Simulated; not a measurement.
# How long does RPA@PBE take for Si19H28?

Si19H28 has 47 atoms, and is taken here as neutral and with spin multiplicity 1. A run at the RPA@PBE/def2-SVP level (482 basis functions) needed 7.5 s, on one NVIDIA H100 GPU and 2 threads of an AMD EPYC 7R13 (Zen 3), building on an earlier run.

Neighbour distances: Si–Si 2.35 to 2.36 Å, Si–H 1.50 to 1.51 Å. Single points, run with an electronic-structure code. Settings: no search from other starts. Each run used one NVIDIA H100 GPU and 2 threads of an AMD EPYC 7R13 (Zen 3).

| Method | Basis | Energy (hartree) | Correlation energy (hartree) | HOMO–LUMO gap (eV) | Dipole (D) | Wall time | Notes |
| --- | --- | --- | --- | --- | --- | --- | --- |
| PBE-D4 | def2-TZVP (871 functions) | −5514.80832 | – | 4.05 | 0.33 | 8.0 s | density fitting; started from an earlier run; also forces |
| r²SCAN-D4 | def2-TZVP (871 functions) | −5517.09846 | – | 4.37 | – | 6.5 s | density fitting; started from an earlier run |
| HF | def2-TZVP (871 functions) | −5506.30173 | – | 10.95 | – | 4.4 s | density fitting; started from an earlier run |
| B3LYP-D4 | def2-TZVP (871 functions) | −5518.07175 | – | 5.46 | – | 6.0 s | density fitting; started from an earlier run |
| PBE0-D4 | def2-TZVP (871 functions) | −5515.35854 | – | 5.67 | – | 7.0 s | density fitting; started from an earlier run |
| B2GP-PLYP | 6-31G (303 functions) | −5512.85324 | – | – | – | 8.5 s | 95 frozen orbitals; also forces |
| MP2 | def2-SVP (482 functions) | −5506.27022 | −1.86631 | – | – | 4.8 s | 95 frozen orbitals; started from an earlier run |
| RPA@PBE | def2-SVP (482 functions) | −5507.72988 | −3.54818 | – | – | 7.5 s | 95 frozen orbitals; started from an earlier run |

No ratio to PBE-D4/def2-TZVP is drawn for the higher levels, since the runs differ in settings.

The RPA@PBE/def2-SVP run was launched with `dft run in.yaml --threads 2 --pin off --events-out ev --progress --plain --max-ram 22528MiB --backend cuda --devices 0, --max-vram 18GiB`.

Each time is the wall time of a single run on a host shared with other jobs, which makes it rough. Other jobs may have used the GPU too. The program was a development build of December 2026, and later builds may differ in speed. The results hold for the settings shown, and need not be converged.
